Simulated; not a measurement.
# C2H2FMg: results and run times by method

C2H2FMg (SMILES C#[C][MgH-][F]) has 6 atoms, and is taken here with a charge of −1 and with spin multiplicity 1. A run at the CCSD(T)/def2-SVPD level (100 basis functions) finished in 34 s, on 1 thread of an AMD EPYC (Zen 3).

Neighbour distances include: Mg–F 1.84 Å, Mg–C 2.14 Å, C–C 1.23 Å, Mg–H 1.77 Å. Single points, computed with an electronic-structure code. Hardware for each run: 1 thread of an AMD EPYC (Zen 3).

| Method | Basis | Energy (hartree) | Correlation energy (hartree) | HOMO–LUMO gap (eV) | Wall time | Notes |
| --- | --- | --- | --- | --- | --- | --- |
| PBE0 | def2-TZVPD (167 functions) | −377.15525 | – | 5.94 | 13 s | also forces |
| MP2 | def2-TZVPPD (183 functions) | −376.84500 | −0.78691 | – | 17 s | 4 frozen orbitals |
| CCSD(T) | def2-SVPD (100 functions) | −376.34654 | −0.56511 | – | 34 s | 4 frozen orbitals |

No ratio to PBE0/def2-TZVPD is drawn for MP2/def2-TZVPPD or CCSD(T)/def2-SVPD, since the runs differ in settings.

Another geometry was used too. Neighbour distances include: Mg–F 1.79 Å, Mg–C 2.11 Å, C–C 1.21 Å, Mg–H 1.66 Å. Single point, computed with an electronic-structure code. Settings: def2-SVPD (100 functions); no search from other starts. r²SCAN-D4 took 4.8 s on 1 thread of an AMD EPYC (Zen 3). Result: energy −377.06377 hartree.

The CCSD(T)/def2-SVPD run was launched with `dft run input.yaml --threads 1 --pin off --max-ram 2610MiB --events-out events.jsonl --progress --plain --runs-dir runs`.

Each time is the wall time of a single run on a shared host, where other jobs can slow it. The program was a development build of December 2026, and later builds may differ in speed. Unless noted, its times include a search for a lower state from other starts. The results hold for the settings shown, and need not be converged.
